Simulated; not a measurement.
# The cost of calculations on C7H8

C7H8 (SMILES C#CC(C#C)CC) has 15 atoms, and is taken here as neutral and with spin multiplicity 1. A run at the CCSD(T)/def2-SVP level (138 basis functions) took 50 s, on 2 threads of an Arm Neoverse V1.

Neighbour distances: C–C 1.22 to 1.56 Å, C–H 1.08 to 1.12 Å. Single points, run with an electronic-structure code. Hardware for each run: 2 threads of an Arm Neoverse V1.

| Method | Basis | Energy (hartree) | Correlation energy (hartree) | Wall time | Notes |
| --- | --- | --- | --- | --- | --- |
| MP2 | def2-TZVPP (329 functions) | −270.81665 | −1.12502 | 17 s | 7 frozen orbitals |
| CCSD(T) | def2-SVP (138 functions) | −270.42388 | −1.02794 | 50 s | 7 frozen orbitals |

No cost ratio is given, since the runs differ in settings.

Another geometry was used too. Neighbour distances: C–C 1.20 to 1.54 Å, C–H 1.05 to 1.10 Å. Single point, run with an electronic-structure code. Settings: def2-SVP (138 functions); no search from other starts. r²SCAN-D4 took 3.6 s on 2 threads of an Arm Neoverse V1. Result: energy −271.03683 hartree, HOMO–LUMO gap 6.74 eV.

The CCSD(T)/def2-SVP run was launched with `dft run input.yaml --threads 2 --pin off --max-ram 5220MiB --events-out events.jsonl --progress --plain --runs-dir runs`.

Times are wall-clock times, each measured once on a host shared with other jobs, which makes it rough. The times of the program are those of a development build of December 2026. Unless noted, its times include a search for a lower state from other starts. Results belong to these settings; their convergence is not shown here.
